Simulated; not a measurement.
What HF and r²SCAN cost for CH2F2GaSi

CH2F2GaSi (SMILES C=[Si](F)[Ga+][F]) has 7 atoms, and is taken here with a charge of +1 and with spin multiplicity 1. A run at the r²SCAN-D4/def2-SVP level (102 basis functions) took 2.3 s, on 2 threads of an Intel Xeon Platinum 8375C (Ice Lake). Every run below took under ten seconds.

Neighbour distances include: Ga–Si 2.63 Å, Ga–F 1.74 Å, Si–F 1.58 Å, Si–C 1.76 Å. Single points, run with an electronic-structure code. Hardware for each run: 2 threads of an Intel Xeon Platinum 8375C (Ice Lake).

Method     Basis                     Energy (hartree)  HOMO–LUMO gap (eV)  Wall time  Notes
r²SCAN-D4  def2-SVP (102 functions)  −2452.39883       2.03                2.3 s      no search from other starts
HF         STO-3G (44 functions)     −2420.83280       –                   0.38 s

No ratio is drawn from the two times, since the runs differ in settings.

The r²SCAN-D4/def2-SVP run was launched with:
    dft run input.yaml --threads 2 --pin off --max-ram 4350MiB --events-out events.jsonl --progress --plain --runs-dir runs

Each time is the wall time of a single run on a shared host, where other jobs can slow it. The program was a development build of December 2026, and later builds may differ in speed. Unless noted, its times include a search for a lower state from other starts. Results belong to these settings; their convergence is not shown here.
